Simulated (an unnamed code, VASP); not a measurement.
# How long does HSE06 take for AcAs?

The system is a crystal of composition AcAs. A run at the HSE06 level (2 atoms, 4×4×4 k mesh) needed 7.4 min in VASP, with 1 MPI rank on an AMD EPYC (Zen 5).

Cell: 2 atoms, space group F-43m, edges of 4.986 Å, angles of 60°, 43.83 Å³ per atom. Single points, computed with VASP 6.6.1. Settings: no spin polarisation.
- PBE (plane waves to 500 eV with PAW (Ac, As); 6×6×6 shifted mesh; symmetry off; also fields on a grid): 3.7 min with 1 MPI rank on an AMD EPYC (Zen 3); gap 1.40 eV, pressure 0.0 GPa
- r²SCAN (plane waves to 800 eV with PAW (Ac, As); 6×6×6 mesh): 3.8 min with 1 MPI rank on an AMD EPYC (Zen 5); gap 1.49 eV, pressure −0.1 GPa
- HSE06 (plane waves to 400 eV with PAW (Ac, As); 4×4×4 mesh): 7.4 min with 1 MPI rank on an AMD EPYC (Zen 5); gap 1.76 eV, pressure −0.4 GPa

No ratio to PBE is drawn for r²SCAN or HSE06, since the runs differ in hardware and settings. The times of r²SCAN and HSE06 include a first step with PBE, which took 52 s and 12 s.

Another cell: 2 atoms, space group F-43m, edges of 4.987 Å, angles of 60°, 43.85 Å³ per atom. Single points with forces and stress, computed with the unnamed code. Settings: plane waves to 600 eV with PAW; no spin polarisation.
- PBE (6×6×6 mesh): gap 1.09 eV, pressure 0.0 GPa
- r²SCAN (6×6×6 mesh): gap 1.48 eV, pressure −0.1 GPa
- HSE06 (4×4×4 mesh): gap 1.75 eV, pressure −0.3 GPa

The gap is 0.39 eV wider with r²SCAN than with PBE.

Each step of the HSE06 (VASP) run was launched with `mpirun -np 1 vasp_std > vasp.out`.

Times are wall-clock times, each measured once on a host shared with other jobs, which makes it rough. The unnamed code was a development build of December 2026. Gaps are read on the k mesh, which can miss the band edges. Results belong to these settings; their convergence is not shown here.
